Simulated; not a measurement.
# The cost of calculations on SeO2

SeO2 (SMILES o1o[se]1) has 3 atoms, and is taken here as neutral and with spin multiplicity 1. A run at the CCSD(T)/def2-TZVPP level (110 basis functions) finished in 26 s, on 1 thread of an AMD EPYC (Zen 3). Every run below took under a minute.

Neighbour distances: Se–O 1.77 Å, O–O 1.40 Å. Single points, computed with an electronic-structure code. Each one ran with 1 thread of an AMD EPYC (Zen 3).

| Method | Basis | Energy (hartree) | Wall time | Notes |
| --- | --- | --- | --- | --- |
| r²SCAN-D4 | def2-SVP (60 functions) | −2551.31537 | 3.0 s | no search from other starts |
| HF | STO-3G (28 functions) | −2521.10640 | 0.79 s |  |

No ratio is drawn from the two times, since the runs differ in settings.

Another geometry was used too. Neighbour distances: Se–O 1.85 Å, O–O 1.46 Å. Single point, computed with an electronic-structure code. Settings: def2-TZVPP (110 functions). CCSD(T) (11 frozen orbitals) took 26 s on 1 thread of an AMD EPYC (Zen 3). Result: energy −2550.20881 hartree, correlation energy −0.78711 hartree.

The CCSD(T)/def2-TZVPP run was launched with `dft run input.yaml --threads 1 --pin off --max-ram 2610MiB --events-out events.jsonl --progress --plain --runs-dir runs`.

Each time is the wall time of a single run on a host shared with other jobs, which makes it rough. The times of the program are those of a development build of December 2026. Unless noted, its times include a search for a lower state from other starts. Results belong to these settings; their convergence is not shown here.
